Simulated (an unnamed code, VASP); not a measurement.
# How long does HSE06 take for Nb?

The system is a crystal of composition Nb. A run at the HSE06 level (2 atoms, 5×5×5 k mesh) finished in 4.5 s in the unnamed code, on 4 threads of an Arm Neoverse V1.

Starting cell: 2 atoms, space group Fd-3m, edges of 4.080 Å, angles of 60°, 24.01 Å³ per atom. Relaxations of cell and atoms, run with VASP 6.6.1. Settings: no spin polarisation.
- PBE (plane waves to 500 eV with PAW (Nb_sv); 12×12×12 mesh): relaxed volume 25.68 Å³/atom, no gap
- r²SCAN (plane waves to 550 eV with PAW (Nb_sv); 14×14×14 mesh): relaxed volume 25.08 Å³/atom, no gap

Another cell: 2 atoms, space group Fd-3m, edges of 4.183 Å, angles of 60°, 25.88 Å³ per atom. Single points, computed with the unnamed code. Settings: plane waves to 420 eV with PAW (another set); a 5×5×5 k mesh; no spin polarisation. Each run used 4 threads of an Arm Neoverse V1.
- PBE: 0.26 s; no gap
- HSE06 (also fields on a grid): 4.5 s; no gap

No cost ratio is given, since the runs differ in settings.

The HSE06 run was launched with `dft run input.yaml --threads 4 --pin off --max-ram 8192MiB --backend cpu --events-out ev --progress --plain --runs-dir out`.

Times are wall-clock times, each measured once on a host shared with other jobs, which makes it rough. The unnamed code was a development build of December 2026, and later builds may differ in speed. The results hold for the settings shown, and need not be converged.
